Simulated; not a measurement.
# Timings for Ga45Al19Sb64: PBE, HSE06 and more

The system is a periodic cell of composition Ga45Al19Sb64. A run at the HSE06 level (128 atoms, 1×1×1 k mesh) needed 4.0 min, on one NVIDIA GB300 GPU and 32 threads of an Arm Neoverse V2.

Cell: 128 atoms, space group P1, edges of 17.324 Å, angles of 60°, 28.72 Å³ per atom. Single points with forces, populations and analysis of states, computed with an electronic-structure code. Settings: a 1×1×1 k mesh; no spin polarisation. Hardware for each run: one NVIDIA GB300 GPU and 32 threads of an Arm Neoverse V2.

| Method | Basis | Gap (eV) | Largest force (eV/Å) | Wall time |
| --- | --- | --- | --- | --- |
| PBE | PAW, 420 eV | 0.34 | 0.093 | 13 s |
| r²SCAN | PAW, 500 eV | 0.73 | 0.039 | 23 s |
| HSE06 | PAW, 420 eV | 1.12 | 0.064 | 4.0 min |

No ratio to PBE is drawn for r²SCAN or HSE06, because of different settings or a GPU on a shared host. The gap is 0.78 eV wider with HSE06 than with PBE.

The HSE06 run was launched with `dft run in.yaml --threads 32 --pin off --max-ram 171000MiB --runs-dir r --events-out ev --progress --plain --backend cuda --devices 0,`.

Each time is the wall time of a single run on a host shared with other jobs, which makes it rough. Other jobs may have used the GPU too. The program was a development build of December 2026, and later builds may differ in speed. Gaps are read on the k mesh, which can miss the band edges. Results belong to these settings; their convergence is not shown here.
